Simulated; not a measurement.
CH6O4Si at 8 levels of theory: results, times and hardware

CH6O4Si (SMILES OC(O)(O)O[SiH3]) has 12 atoms, and is taken here as neutral and with spin multiplicity 1. A run at the CCSD(T)/def2-TZVPP level (281 basis functions) finished in 5.5 min, on 4 threads of an Arm Neoverse V2. Every run below took under ten minutes.

Neighbour distances: Si–O 1.66 Å, C–O 1.38 to 1.39 Å, Si–H 1.48 Å, O–H 0.96 Å. Single points, computed with an electronic-structure code. Each one ran with 4 threads of an Arm Neoverse V2.

Method     Basis                       Energy (hartree)  Correlation energy (hartree)  HOMO–LUMO gap (eV)  Dipole (D)  Wall time  Notes
PBE-D4     def2-TZVPP (281 functions)  −631.80362        –                             6.39                1.00        2.5 s      also forces
r²SCAN-D4  def2-TZVPP (281 functions)  −632.12445        –                             7.32                1.01        4.7 s      also forces
B3LYP-D4   def2-TZVPP (281 functions)  −632.35134        –                             8.51                0.97        4.7 s      also forces
PBE0-D4    def2-TZVPP (281 functions)  −631.83536        –                             9.04                –           3.0 s
ωB97X-V    def2-TZVPP (281 functions)  −632.16060        –                             13.50               –           7.5 s
B2PLYP     def2-TZVPP (281 functions)  −631.96809        –                             –                   –           5.5 s      10 frozen orbitals
MP2        def2-QZVPP (535 functions)  −631.32937        −1.33726                      –                   –           26 s       10 frozen orbitals
CCSD(T)    def2-TZVPP (281 functions)  −631.28108        −1.31381                      –                   –           5.5 min    10 frozen orbitals

At the same numerical settings on the same kind of machine, r²SCAN-D4/def2-TZVPP took about 1.9 times as long as PBE-D4/def2-TZVPP, and B3LYP-D4/def2-TZVPP about 1.9 times. No ratio to PBE-D4/def2-TZVPP is drawn for the other higher levels, since the runs differ in settings.

The CCSD(T)/def2-TZVPP run was launched with:
    dft run in.yaml --threads 4 --pin off --events-out ev --progress --plain --max-ram 10444MiB

Each time is the wall time of a single run on a shared host, where other jobs can slow it. The times of the program are those of a development build of December 2026. Unless noted, its times include a search for a lower state from other starts. The results hold for the settings shown, and need not be converged.
